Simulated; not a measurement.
# Timings for Si6H11: PBE, CCSD(T) and more

Si6H11 has 17 atoms, and is taken here as neutral and with spin multiplicity 2. A run at the CCSD(T)/def2-SVP level (163 basis functions) took 28 s, on 4 threads of an Intel Xeon 6975P-C (Granite Rapids), building on an earlier run. Every run below took under a minute.

Neighbour distances: Si–Si 2.34 to 2.36 Å, Si–H 1.51 Å. Single points, run with an electronic-structure code. Settings: unrestricted; no search from other starts. Each one ran with 4 threads of an Intel Xeon 6975P-C (Granite Rapids).

| Method | Basis | Energy (hartree) | Correlation energy (hartree) | Wall time | Notes |
| --- | --- | --- | --- | --- | --- |
| PBE-D4 | def2-TZVP (288 functions) | −1742.70738 | – | 4.1 s | started from an earlier run |
| r²SCAN-D4 | def2-TZVP (288 functions) | −1743.44269 | – | 8.5 s | started from an earlier run |
| HF | 6-31G (100 functions) | −1739.65299 | – | 0.85 s |  |
| BHLYP-D4 | def2-TZVP (288 functions) | −1743.61750 | – | 13 s | started from an earlier run |
| LC-ωPBE | def2-TZVP (288 functions) | −1743.04416 | – | 6.0 s | started from an earlier run |
| PBE0-D4 | def2-TZVP (288 functions) | −1742.88472 | – | 12 s | started from an earlier run |
| MP2 | def2-TZVP (288 functions) | −1740.70818 | −0.67718 | 7.0 s | 30 frozen orbitals; started from an earlier run |
| RPA@PBE | def2-TZVP (288 functions) | −1741.29312 | −1.36332 | 8.0 s | 30 frozen orbitals; started from an earlier run |
| CCSD(T) | def2-SVP (163 functions) | −1740.13361 | −0.70942 | 28 s | 30 frozen orbitals; started from an earlier run |

No ratio to PBE-D4/def2-TZVP is drawn for the higher levels, because of different settings or a start from an earlier run.

The CCSD(T)/def2-SVP run was launched with `dft run in.yaml --threads 4 --pin off --events-out ev --progress --plain --max-ram 4787MiB`.

Times are wall-clock times, each measured once on a shared host, where other jobs can slow it. The times of the program are those of a development build of December 2026. Results belong to these settings; their convergence is not shown here.
